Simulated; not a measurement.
# Timings for SiN2H2IF: r²SCAN, CCSD(T) and more

SiN2H2IF (SMILES [NH-][NH+]=[Si](F)I) has 7 atoms, and is taken here as neutral and with spin multiplicity 1. A run at the CCSD(T)/def2-SVP level (96 basis functions) finished in 36 s, on 1 thread of an Intel Xeon at 2.5 GHz (Skylake/Cascade Lake). Every run below took under a minute.

Neighbour distances include: Si–I 2.60 Å, Si–F 1.67 Å, Si–N 1.99 Å, N–N 1.24 Å. Single points, run with an electronic-structure code. Settings: core potential. Hardware for each run: 1 thread of an Intel Xeon at 2.5 GHz (Skylake/Cascade Lake).

| Method | Basis | Energy (hartree) | Correlation energy (hartree) | Wall time | Notes |
| --- | --- | --- | --- | --- | --- |
| MP2 | def2-TZVPP (213 functions) | −796.48231 | −1.26235 | 26 s | 12 frozen orbitals |
| CCSD(T) | def2-SVP (96 functions) | −795.62101 | −0.77597 | 36 s | 12 frozen orbitals |

No ratio is drawn from the two times, since the runs differ in settings.

Another geometry was used too. Neighbour distances include: Si–I 2.45 Å, Si–F 1.61 Å, Si–N 1.75 Å, N–N 1.29 Å. Single point, computed with an electronic-structure code. Settings: def2-SVP (96 functions); no search from other starts; core potential. r²SCAN-D4 took 6.3 s on 1 thread of an Intel Xeon at 2.5 GHz (Skylake/Cascade Lake). Result: energy −797.49849 hartree.

The CCSD(T)/def2-SVP run was launched with `dft run input.yaml --threads 1 --pin off --max-ram 2610MiB --events-out events.jsonl --progress --plain --runs-dir runs`.

Times are wall-clock times, each measured once on a shared host, where other jobs can slow it. The program was a development build of December 2026, and later builds may differ in speed. Unless noted, its times include a search for a lower state from other starts. Results belong to these settings; their convergence is not shown here.
